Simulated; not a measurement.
The cost of calculations on YbNi2

The system is a crystal of composition YbNi2. A run at the r²SCAN level (3 atoms, 12×12×12 k mesh) finished in 1.8 min, on 1 thread of an Intel Xeon Platinum 8259CL (Cascade Lake). Every run below took under five minutes.

Cell: 3 atoms, space group P6/mmm, edges of 3.946, 3.946 and 3.853 Å, angles of 90°, 90° and 120°, 17.32 Å³ per atom. Single points with forces, stress, bands on a path, DOS, Bader charges, populations and fields on a grid, computed with an electronic-structure code. Settings: a 12×12×12 k mesh; no spin polarisation. Hardware for each run: 1 thread of an Intel Xeon Platinum 8259CL (Cascade Lake).

Method  Basis        Gap (eV)  Pressure (GPa)  Wall time
LDA     PAW, 420 eV  none      −9.3            58 s
PBE     PAW, 420 eV  none      0.0             60 s
r²SCAN  PAW, 500 eV  none      −3.5            1.8 min

No ratio to PBE is drawn for r²SCAN, since the runs differ in settings.

The r²SCAN run was launched with:
    dft run input.yaml --threads 1 --pin off --max-ram 2560MiB --backend cpu --events-out ev --progress --plain --runs-dir out

Each time is the wall time of a single run on a host shared with other jobs, which makes it rough. The times of the program are those of a development build of December 2026. The results hold for the settings shown, and need not be converged.
